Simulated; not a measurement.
# What PBE and r²SCAN cost for NaPrTe2

The system is a crystal of composition NaPrTe2. A run at the r²SCAN level (4 atoms, 10×10×10 k mesh) needed 11 s, on 8 threads of an Intel Xeon 6975P-C (Granite Rapids).

Cell: 4 atoms, space group R-3m, edges of 7.980 Å, angles of 33.3°, 34.08 Å³ per atom. Single point with forces and stress, run with an electronic-structure code. Settings: plane waves to 420 eV with PAW; a 10×10×10 k mesh; no spin polarisation. PBE took 30 s on 2 threads of an Arm Neoverse V2. Result: no gap, pressure −0.6 GPa, largest force 0.089 eV/Å.

Another cell: 4 atoms, space group R-3m, edges of 7.972 Å, angles of 33.2°, 33.88 Å³ per atom. Single point with forces and stress, computed with an electronic-structure code. Settings: plane waves to 500 eV with PAW; a 10×10×10 k mesh; no spin polarisation. r²SCAN took 11 s on 8 threads of an Intel Xeon 6975P-C (Granite Rapids). Result: gap 0.05 eV, pressure −0.6 GPa, largest force 0.132 eV/Å.

The r²SCAN run was launched with `dft run input.yaml --threads 8 --pin off --max-ram 22528MiB --backend cpu --events-out ev --progress --plain --runs-dir out`.

Times are wall-clock times, each measured once on a host shared with other jobs, which makes it rough. The program was a development build of December 2026, and later builds may differ in speed. Gaps are read on the k mesh, which can miss the band edges. Results belong to these settings; their convergence is not shown here.
